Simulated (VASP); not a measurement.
# The cost of calculations on Mg3TiN3

The system is a crystal of composition Mg3TiN3. A run at the r²SCAN level (14 atoms, 6×6×8 k mesh) took 22 min in VASP, with 1 MPI rank on an AMD EPYC (Zen 5).

Cell: 14 atoms, space group P6_3/mmc, edges of 7.189, 7.189 and 4.312 Å, angles of 90°, 90° and 120°, 13.79 Å³ per atom. Single points with forces and stress, computed with VASP 6.6.1. Settings: a 6×6×8 k mesh.

| Method | Basis | Gap (eV) | Pressure (GPa) | Largest force (eV/Å) | Net moment (μB) | Wall time | Hardware | Notes |
| --- | --- | --- | --- | --- | --- | --- | --- | --- |
| PBE | PAW (Mg, N, Ti_sv), 520 eV | none | −0.2 | 0.054 | 0.02 | 3.0 min | 4 MPI ranks, AMD EPYC 7R13 (Zen 3) | spin-polarised; also populations |
| r²SCAN | PAW (Mg, N, Ti_sv), 660 eV | none | −2.6 | 0.106 | – | 22 min | 1 MPI rank, AMD EPYC (Zen 5) | no spin polarisation; also fields on a grid |

No ratio is drawn from the two times, since the runs differ in hardware and settings. The time of r²SCAN includes a first step with PBE, which took 7.3 min.

Each step of the r²SCAN run was launched with `mpirun -np 1 vasp_std > vasp.out`.

Times are wall-clock times, each measured once on a host shared with other jobs, which makes it rough. Results belong to these settings; their convergence is not shown here.
